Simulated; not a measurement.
# Zr2O at 2 levels of theory: results, times and hardware

The system is a crystal of composition Zr2O. A relaxation of cell and atoms at the r²SCAN level (3 atoms, 6×6×6 k mesh) took 2.2 min, on 1 thread of an Arm Neoverse V2. Every run below took under five minutes.

Starting cell: 3 atoms, space group I4/mmm, edges of 4.244 Å, angles of 125°, 125° and 81.5°, 16.46 Å³ per atom. Relaxations of cell and atoms, computed with an electronic-structure code. Settings: a 6×6×6 k mesh; no spin polarisation.
- PBE (plane waves to 420 eV with PAW): 53 s on 1 thread of an Intel Xeon Platinum 8488C (Sapphire Rapids); relaxed volume 15.57 Å³/atom, no gap
- r²SCAN (plane waves to 500 eV with PAW): 2.2 min on 1 thread of an Arm Neoverse V2; relaxed volume 15.34 Å³/atom, no gap

No ratio is drawn from the two times, since the runs differ in hardware and settings.

The r²SCAN run was launched with `dft run input.yaml --threads 1 --pin off --max-ram 3072MiB --backend cpu --events-out ev --progress --plain --runs-dir out`.

Times are wall-clock times, each measured once on a host shared with other jobs, which makes it rough. The program was a development build of December 2026, and later builds may differ in speed. The results hold for the settings shown, and need not be converged.
